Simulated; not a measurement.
# How long does HSE06 take for W32CS64?

The system is a supercell of composition W32CS64 with a charge of +1 per cell. A run at the HSE06 level (97 atoms, 1×1×1 shifted k mesh) finished in 1.7 min, on one NVIDIA H100 GPU and 4 threads of an AMD EPYC 7R13 (Zen 3), building on an earlier run. Every run below took under five minutes.

Cell: 97 atoms, edges of 12.508, 12.508 and 12.165 Å, angles of 90°, 90° and 120°, 16.99 Å³ per atom. Single points with forces, computed with an electronic-structure code. Settings: spin-polarised; total moment held. Hardware for each run: one NVIDIA H100 GPU and 4 threads of an AMD EPYC 7R13 (Zen 3).

| Method | Basis | k mesh | Gap (eV) | Largest force (eV/Å) | Net moment (μB) | Wall time | Notes |
| --- | --- | --- | --- | --- | --- | --- | --- |
| PBE | PAW (an earlier set), 420 eV | 2×2×2 shifted | 0.51 | 0.068 | 1.00 | 41 s | started from an earlier run; also populations, field gradients and analysis of states |
| r²SCAN | PAW (an earlier set), 500 eV | 1×1×1 shifted | 0.99 | 0.376 | 1.00 | 6.7 s |  |
| HSE06 | PAW (an earlier set), 420 eV | 1×1×1 shifted | – | 0.587 | – | 1.7 min | started from an earlier run; also populations, field gradients and analysis of states |

No ratio to PBE is drawn for r²SCAN or HSE06, since the runs differ in settings. At one k point in this cell, the results of HSE06 may be off.

Each time is the wall time of a single run on a host shared with other jobs, which makes it rough. Other jobs may have used the GPU too. The program was a development build of December 2026, and later builds may differ in speed. With spin, its times can include a search for a lower state. Gaps lie between the cell's highest filled and lowest empty level on the k mesh. The results hold for the settings shown, and need not be converged.
